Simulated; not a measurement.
The cost of calculations on CH2BBrF2

CH2BBrF2 has 7 atoms, and is taken here as neutral and with spin multiplicity 1. A run at the CCSD(T)/def2-TZVPP level (200 basis functions) needed 2.1 min, on 4 threads of an Intel Xeon at 2.5 GHz. Every run below took under five minutes.

Neighbour distances include: C–Br 2.29 Å, B–Br 2.16 Å, C–F 1.29 Å, B–C 1.55 Å. Single points, run with an electronic-structure code. Hardware for each run: 4 threads of an Intel Xeon at 2.5 GHz.

Method      Basis                       Energy (hartree)  Correlation energy (hartree)  HOMO–LUMO gap (eV)  Dipole (D)  Wall time  Notes
LDA         def2-TZVPP (200 functions)  −2832.63560       –                             3.62                –           1.8 s
revPBE-D4   def2-TZVPP (200 functions)  −2837.80469       –                             3.82                –           2.7 s
B97M-V      def2-TZVPP (200 functions)  −2837.56679       –                             4.42                –           9.0 s
r²SCAN-D4   def2-TZVPP (200 functions)  −2837.96059       –                             4.26                1.21        6.0 s      also forces
HSE06-D4    def2-TZVPP (200 functions)  −2837.51962       –                             5.25                –           4.5 s
PBE0-D4     def2-TZVPP (200 functions)  −2837.52692       –                             6.03                –           4.4 s
r²SCANh-D4  def2-TZVPP (200 functions)  −2837.94476       –                             5.10                –           6.0 s
B2PLYP      def2-TZVPP (200 functions)  −2837.54004       –                             –                   –           7.5 s      13 frozen orbitals
MP2         def2-QZVPP (377 functions)  −2836.57251       −1.42346                      –                   –           28 s       13 frozen orbitals
RPA@PBE     def2-TZVPP (200 functions)  −2836.61807       −1.60005                      –                   –           6.5 s      13 frozen orbitals
CCSD(T)     def2-TZVPP (200 functions)  −2836.18505       −1.09681                      –                   –           2.1 min    13 frozen orbitals

On like hardware and at like settings, B2PLYP/def2-TZVPP took about 4.2 times as long as LDA/def2-TZVPP, RPA@PBE/def2-TZVPP about 3.6 times and CCSD(T)/def2-TZVPP about 68 times. No ratio to LDA/def2-TZVPP is drawn for r²SCAN-D4/def2-TZVPP or MP2/def2-QZVPP, since the runs differ in settings.

The CCSD(T)/def2-TZVPP run was launched with:
    dft run in.yaml --threads 4 --pin off --events-out ev --progress --plain --max-ram 10444MiB

Times are wall-clock times, each measured once on a shared host, where other jobs can slow it. The times of the program are those of a development build of December 2026. Unless noted, its times include a search for a lower state from other starts. Results belong to these settings; their convergence is not shown here.
